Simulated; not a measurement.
# MgHOI at 6 levels of theory: results, times and hardware

MgHOI has 4 atoms, and is taken here as neutral and with spin multiplicity 1. A run at the CCSD(T)/def2-TZVPP level (127 basis functions) finished in 18 s, on 2 threads of an Intel Xeon Platinum 8259CL (Cascade Lake). Every run below took under a minute.

Neighbour distances: Mg–I 2.83 Å, O–I 2.08 Å, O–H 0.96 Å. Single points, computed with an electronic-structure code. Settings: def2-TZVPP (127 functions); core potential. Each run used 2 threads of an Intel Xeon Platinum 8259CL (Cascade Lake).
- PBE-D4: 1.3 s; energy −573.41867 hartree
- r²SCAN-D4: 2.4 s; energy −573.66971 hartree
- B3LYP-D4: 1.9 s; energy −573.74274 hartree
- PBE0-D4: 1.7 s; energy −573.44634 hartree, HOMO–LUMO gap 3.22 eV
- ωB97M-V: 5.0 s; energy −573.55896 hartree
- CCSD(T) (6 frozen orbitals): 18 s; energy −572.65446 hartree, correlation energy −0.96419 hartree

At the same numerical settings on the same kind of machine, r²SCAN-D4 took about 1.9 times as long as PBE-D4, ωB97M-V about 3.8 times and CCSD(T) about 13 times.

The CCSD(T) run was launched with `dft run in.yaml --threads 2 --pin off --events-out ev --progress --plain --max-ram 4352MiB`.

Times are wall-clock times, each measured once on a host shared with other jobs, which makes it rough. The program was a development build of December 2026, and later builds may differ in speed. Unless noted, its times include a search for a lower state from other starts. Results belong to these settings; their convergence is not shown here.
